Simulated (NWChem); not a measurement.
# The cost of calculations on C4H2N

C4H2N (SMILES N#CC1=C[CH]1) has 7 atoms, and is taken here as neutral and with spin multiplicity 2. A run at the PBE0/def2-SVP level (80 basis functions) took 60 s in NWChem, on 1 thread of an Intel Xeon 6975P-C (Granite Rapids). Every run below took under five minutes.

Neighbour distances: C–N 1.17 Å, C–C 1.32 to 1.46 Å, C–H 1.06 Å. Single points with forces, run with NWChem 7.3.0. Settings: unrestricted. Each run used 1 thread of an Intel Xeon 6975P-C (Granite Rapids).
- PBE (6-31G, 49 functions): 24 s; energy −207.88705 hartree, dipole 5.66 D
- HF (def2-SVP, 80 functions): 36 s; energy −206.77219 hartree, dipole 5.52 D
- PBE0 (def2-SVP, 80 functions): 60 s; energy −207.80502 hartree, dipole 5.61 D

No ratio to PBE/6-31G is drawn for PBE0/def2-SVP, since the runs differ in settings. ⟨S²⟩ of the unrestricted determinant reaches 0.93, against 0.75 for a pure spin state.

The PBE0/def2-SVP run was launched with `nwchem c4h2n.nw > c4h2n.out`.

Each time is the wall time of a single run on a host shared with other jobs, which makes it rough. Results belong to these settings; their convergence is not shown here.
